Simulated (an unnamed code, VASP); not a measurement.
# WO: results and run times by method

The system is a crystal of composition WO. A run at the HSE06 level (2 atoms, 6×6×6 k mesh) finished in 82 min in VASP, with 4 MPI ranks on an Intel Xeon Platinum 8375C (Ice Lake).

Cell: 2 atoms, space group Pm-3m, edges of 2.826 Å, angles of 90°, 11.28 Å³ per atom. Single points with populations, computed with VASP 6.6.1. Settings: spin-polarised.
- PBE (plane waves to 600 eV with PAW (O, W_sv); 14×14×14 mesh; also fields on a grid): 43 s with 1 MPI rank on an Intel Xeon; no gap, pressure 0.7 GPa, net moment 0.00 μB
- r²SCAN (plane waves to 520 eV with PAW (O, W_sv); 14×14×14 mesh; also fields on a grid): 2.7 min with 1 MPI rank on an Intel Xeon 6975P-C (Granite Rapids); no gap, pressure −5.6 GPa, net moment 0.00 μB
- HSE06 (plane waves to 520 eV with PAW (O, W_sv); 6×6×6 mesh): 82 min with 4 MPI ranks on an Intel Xeon Platinum 8375C (Ice Lake); no gap, pressure −5.9 GPa, net moment 1.83 μB

No ratio to PBE is drawn for r²SCAN or HSE06, since the runs differ in hardware and settings. The times of r²SCAN and HSE06 include a first step with PBE, which took 46 s and 7.0 s.

Starting cell: 2 atoms, space group Pm-3m, edges of 2.521 Å, angles of 90°, 8.01 Å³ per atom. Relaxations of cell and atoms, computed with the unnamed code. Settings: an 8×8×8 k mesh.
- PBEsol (plane waves to 420 eV with PAW; no spin polarisation): relaxed volume 10.81 Å³/atom, no gap
- r²SCAN+U (plane waves to 500 eV with PAW; U = 6.2 eV on W; spin-polarised; also populations): relaxed volume 12.37 Å³/atom, no gap

Each step of the HSE06 run was launched with `mpirun -np 4 vasp_std > vasp.out`.

Times are wall-clock times, each measured once on a host shared with other jobs, which makes it rough. Some runs may not have reached the lowest state. Results belong to these settings; their convergence is not shown here.
